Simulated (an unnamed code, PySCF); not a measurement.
# C5H8Cl: results and run times by method

C5H8Cl (SMILES C=C(Cl)[C+](C)C) has 14 atoms, and is taken here with a charge of +1 and with spin multiplicity 1. A run at the CCSD(T)/def2-SVP level (128 basis functions) finished in 25 s in the unnamed code, on 2 threads of an Intel Xeon at 2.7 GHz.

Neighbour distances: C–Cl 1.74 Å, C–C 1.35 to 1.46 Å, C–H 1.08 to 1.10 Å. TDDFT calculations with polarisability, run with PySCF 2.14.0 (with in-house routines). Settings: def2-SVPD (191 functions); density fitting.

| Method | Lowest singlet excitation (eV) | HOMO–LUMO gap (eV) | Notes |
| --- | --- | --- | --- |
| BLYP | 2.51 | 2.03 | 6 singlets and 5 triplets; Tamm–Dancoff |
| PBE0 | 3.31 | 4.03 | 6 singlets and 2 triplets; also fields on a grid |

Another geometry was used too. Neighbour distances: C–Cl 1.74 Å, C–C 1.36 to 1.47 Å, C–H 1.09 to 1.11 Å. Single points, computed with the unnamed code. Each one ran with 2 threads of an Intel Xeon at 2.7 GHz.

| Method | Basis | Energy (hartree) | Correlation energy (hartree) | Wall time | Notes |
| --- | --- | --- | --- | --- | --- |
| MP2 | def2-TZVPP (309 functions) | −654.27662 | −0.99112 | 16 s | 10 frozen orbitals |
| CCSD(T) | def2-SVP (128 functions) | −653.80730 | −0.89461 | 25 s | 10 frozen orbitals |

No cost ratio is given, since the runs differ in settings.

Neighbour distances: C–Cl 1.74 Å, C–C 1.35 to 1.46 Å, C–H 1.08 to 1.10 Å. Single point, run with the unnamed code. Settings: def2-SVP (128 functions); no search from other starts. r²SCAN-D4 took 3.6 s on 2 threads of an Intel Xeon at 2.7 GHz. Result: energy −654.78939 hartree.

The CCSD(T)/def2-SVP run was launched with `dft run input.yaml --threads 2 --pin off --max-ram 4350MiB --events-out events.jsonl --progress --plain --runs-dir runs`.

Times are wall-clock times, each measured once on a host shared with other jobs, which makes it rough. The unnamed code was a development build of December 2026, and later builds may differ in speed. Unless noted, its times include a search for a lower state from other starts. The results hold for the settings shown, and need not be converged.
